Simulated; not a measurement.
# How long does B2GP-PLYP take for BSiNH5OF?

BSiNH5OF has 10 atoms, and is taken here with a charge of −1 and with spin multiplicity 2. A run at the B2GP-PLYP/6-31G* level (84 basis functions) needed 4.5 s, on 4 threads of an Arm Neoverse V2. Every run below took under ten seconds.

Neighbour distances include: Si–O 1.62 Å, B–F 1.32 Å, B–O 1.31 Å, B–N 1.31 Å. The geometry need not be a minimum. Single point with forces, run with an electronic-structure code. Settings: def2-SVP (99 functions); restricted open-shell. PBE0 took 3.1 s on 4 threads of an Arm Neoverse V2. Result: energy −546.55021 hartree.

Another geometry was used too. Neighbour distances include: Si–O 1.75 Å, B–F 1.34 Å, B–O 1.18 Å, B–N 1.70 Å. The geometry need not be a minimum. Single point with forces, computed with an electronic-structure code. Settings: 6-31G* (84 functions); unrestricted. B2GP-PLYP (9 frozen orbitals) took 4.5 s on 4 threads of an Arm Neoverse V2. Result: energy −546.67874 hartree.

The B2GP-PLYP/6-31G* run was launched with `dft run in.yaml --threads 4 --pin off --events-out ev --progress --plain --max-ram 10444MiB`.

Times are wall-clock times, each measured once on a host shared with other jobs, which makes it rough. The program was a development build of December 2026, and later builds may differ in speed. Unless noted, its times include a search for a lower state from other starts. The results hold for the settings shown, and need not be converged.
